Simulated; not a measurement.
Timings for HfPdGa: PBE and r²SCAN

The system is a crystal of composition HfPdGa. A relaxation of cell and atoms at the r²SCAN level (18 atoms, 5×5×5 k mesh) needed 3.0 min, on 6 threads of an Intel Xeon Platinum 8488C (Sapphire Rapids). Every run below took under five minutes.

Starting cell: 18 atoms, space group P-62c, edges of 7.157, 7.157 and 6.894 Å, angles of 90°, 90° and 120°, 16.99 Å³ per atom. Relaxation of cell and atoms, computed with an electronic-structure code. Settings: plane waves to 500 eV with PAW (an earlier set); a 5×5×5 k mesh; no spin polarisation. r²SCAN took 3.0 min on 6 threads of an Intel Xeon Platinum 8488C (Sapphire Rapids). Result: relaxed volume 17.06 Å³/atom, no gap.

Starting cell: 18 atoms, space group P-62c, edges of 7.145, 7.145 and 6.909 Å, angles of 90°, 90° and 120°, 16.97 Å³ per atom. Relaxation of cell and atoms, run with an electronic-structure code. Settings: plane waves to 420 eV with PAW; a 3×3×4 k mesh; no spin polarisation. PBE took 3.8 min on 4 threads of an Intel Xeon at 2.5 GHz (Skylake/Cascade Lake). Result: relaxed volume 17.46 Å³/atom, no gap.

The r²SCAN run was launched with:
    dft run input.yaml --threads 6 --pin off --max-ram 14336MiB --backend cpu --events-out ev --progress --plain --runs-dir out

Times are wall-clock times, each measured once on a host shared with other jobs, which makes it rough. The program was a development build of December 2026, and later builds may differ in speed. The results hold for the settings shown, and need not be converged.
